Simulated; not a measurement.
# The cost of calculations on GeH2ClF2

GeH2ClF2 has 6 atoms, and is taken here as neutral and with spin multiplicity 2. A geometry optimisation at the B3LYP-D4/def2-SVP level (88 basis functions) needed 60 s, on 4 threads of an Arm Neoverse V1.

Neighbour distances at the start: Ge–F 1.73 Å, Ge–H 1.53 to 1.55 Å. No bond of normal length joins GeH2F2 and Cl, which come within 2.57 Å. Geometry optimisation, run with an electronic-structure code. Settings: def2-SVP (88 functions); unrestricted. B3LYP-D4 took 60 s on 4 threads of an Arm Neoverse V1. Result: energy −2737.61572 hartree, dipole 3.13 D.

Neighbour distances at the start: Ge–F 1.72 to 1.74 Å, Ge–H 1.54 Å. No bond of normal length joins GeH2F2 and Cl, which come within 2.69 Å. Geometry optimisation, computed with an electronic-structure code. Settings: def2-SVP (88 functions); unrestricted. PBE-D4 took 65 s on 2 threads of an Intel Xeon Platinum 8259CL (Cascade Lake). Result: energy −2736.83471 hartree, dipole 2.20 D.

The B3LYP-D4 run was launched with `dft run input.yaml --threads 4 --pin off --max-ram 5120MiB --backend cpu --events-out ev --progress --plain --runs-dir out`.

Each time is the wall time of a single run on a shared host, where other jobs can slow it. The program was a development build of December 2026, and later builds may differ in speed. Unless noted, its times include a search for a lower state from other starts. Results belong to these settings; their convergence is not shown here.
